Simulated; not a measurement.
# Timings for CaHg2Cd: PBE and r²SCAN

The system is a crystal of composition CaHg2Cd. A relaxation of cell and atoms at the r²SCAN level (4 atoms, 12×12×12 k mesh) needed 98 s, on 1 thread of an Intel Xeon Platinum 8259CL (Cascade Lake). Every run below took under five minutes.

Starting cell: 4 atoms, space group Fm-3m, edges of 5.129 Å, angles of 60°, 23.86 Å³ per atom. Relaxations of cell and atoms, run with an electronic-structure code. Settings: a 12×12×12 k mesh; no spin polarisation.
- PBE (plane waves to 420 eV with PAW): 48 s on 1 thread of an Arm Neoverse V1; relaxed volume 24.70 Å³/atom, no gap
- r²SCAN (plane waves to 500 eV with PAW): 98 s on 1 thread of an Intel Xeon Platinum 8259CL (Cascade Lake); relaxed volume 23.62 Å³/atom, no gap

No cost ratio is given, since the runs differ in hardware and settings.

The r²SCAN run was launched with `dft run input.yaml --threads 1 --pin off --max-ram 2560MiB --backend cpu --events-out ev --progress --plain --runs-dir out`.

Times are wall-clock times, each measured once on a host shared with other jobs, which makes it rough. The program was a development build of December 2026, and later builds may differ in speed. The results hold for the settings shown, and need not be converged.
